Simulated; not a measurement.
# B2SiHOCl: results and run times by method

B2SiHOCl has 6 atoms, and is taken here as neutral and with spin multiplicity 1. A run at the CCSD(T)/def2-SVP level (83 basis functions) finished in 5.4 s, on 1 thread of an Arm Neoverse V2. Every run below took under ten seconds.

Neighbour distances include: B–Cl 1.74 Å, Si–O 1.75 Å, B–Si 2.08 to 2.43 Å, B–O 1.39 Å. Single points, computed with an electronic-structure code. Hardware for each run: 1 thread of an Arm Neoverse V2.

| Method | Basis | Energy (hartree) | Correlation energy (hartree) | Wall time | Notes |
| --- | --- | --- | --- | --- | --- |
| MP2 | def2-TZVPP (191 functions) | −874.02214 | −0.69812 | 6.6 s | 13 frozen orbitals |
| CCSD(T) | def2-SVP (83 functions) | −873.52390 | −0.60836 | 5.4 s | 13 frozen orbitals |

No ratio is drawn from the two times, since the runs differ in settings.

The CCSD(T)/def2-SVP run was launched with `dft run input.yaml --threads 1 --pin off --max-ram 2610MiB --events-out events.jsonl --progress --plain --runs-dir runs`.

Each time is the wall time of a single run on a shared host, where other jobs can slow it. The program was a development build of December 2026, and later builds may differ in speed. Unless noted, its times include a search for a lower state from other starts. Results belong to these settings; their convergence is not shown here.
